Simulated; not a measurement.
# What r²SCAN and B3LYP cost for CH5AlF2

CH5AlF2 has 9 atoms, and is taken here as neutral and with spin multiplicity 1. A geometry optimisation at the B3LYP-D4/6-31G* level (74 basis functions) took 32 s, on 1 thread of an Arm Neoverse V1.

Neighbour distances at the start include: Al–F 1.66 Å, Al–C 1.94 Å, Al–H 1.57 Å, F–H 0.94 Å. No bond of normal length joins CH4AlF and HF, which come within 1.86 Å. Geometry optimisation, computed with an electronic-structure code. Settings: 6-31G* (74 functions). B3LYP-D4 took 32 s on 1 thread of an Arm Neoverse V1. Result: energy −483.31626 hartree, dipole 2.77 D.

Neighbour distances at the start include: Al–F 1.67 Å, Al–C 1.96 Å, Al–H 1.58 Å, F–H 0.93 Å. No bond of normal length joins CH4AlF and HF, which come within 2.11 Å. Geometry optimisation, run with an electronic-structure code. Settings: def2-SVP (85 functions). r²SCAN took 12 s on 2 threads of an Intel Xeon 6975P-C (Granite Rapids). Result: energy −482.90988 hartree, dipole 3.81 D.

The B3LYP-D4/6-31G* run was launched with `dft run input.yaml --threads 1 --pin off --max-ram 2048MiB --backend cpu --events-out ev --progress --plain --runs-dir out`.

Times are wall-clock times, each measured once on a host shared with other jobs, which makes it rough. The times of the program are those of a development build of December 2026. Unless noted, its times include a search for a lower state from other starts. The results hold for the settings shown, and need not be converged.
